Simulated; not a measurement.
# AlH4SO2F at 2 levels of theory: results, times and hardware

AlH4SO2F has 9 atoms, and is taken here as neutral and with spin multiplicity 1. A geometry optimisation at the CAM-B3LYP-D4/6-31G* level (91 basis functions) needed 35 s, on 4 threads of an Arm Neoverse V1. Every run below took under a minute.

Neighbour distances at the start include: Al–S 2.24 Å, Al–O 1.69 Å, S–H 1.35 Å, F–H 0.93 Å. No bond of normal length joins AlH3SO2 and HF, which come within 2.60 Å. Geometry optimisation, computed with an electronic-structure code. Settings: 6-31G* (91 functions). CAM-B3LYP-D4 took 35 s on 4 threads of an Arm Neoverse V1. Result: energy −893.38029 hartree, dipole 1.70 D.

Neighbour distances at the start include: Al–S 2.25 Å, Al–O 1.71 Å, S–H 1.36 Å, F–H 0.94 Å. No bond of normal length joins AlH3SO2 and HF, which come within 2.59 Å. Geometry optimisation, run with an electronic-structure code. Settings: def2-SVP (98 functions). PBE-D4 took 54 s on 2 threads of an Arm Neoverse V2. Result: energy −892.55332 hartree, dipole 1.75 D.

The CAM-B3LYP-D4/6-31G* run was launched with `dft run input.yaml --threads 4 --pin off --max-ram 5120MiB --backend cpu --events-out ev --progress --plain --runs-dir out`.

Each time is the wall time of a single run on a shared host, where other jobs can slow it. The program was a development build of December 2026, and later builds may differ in speed. Unless noted, its times include a search for a lower state from other starts. The results hold for the settings shown, and need not be converged.
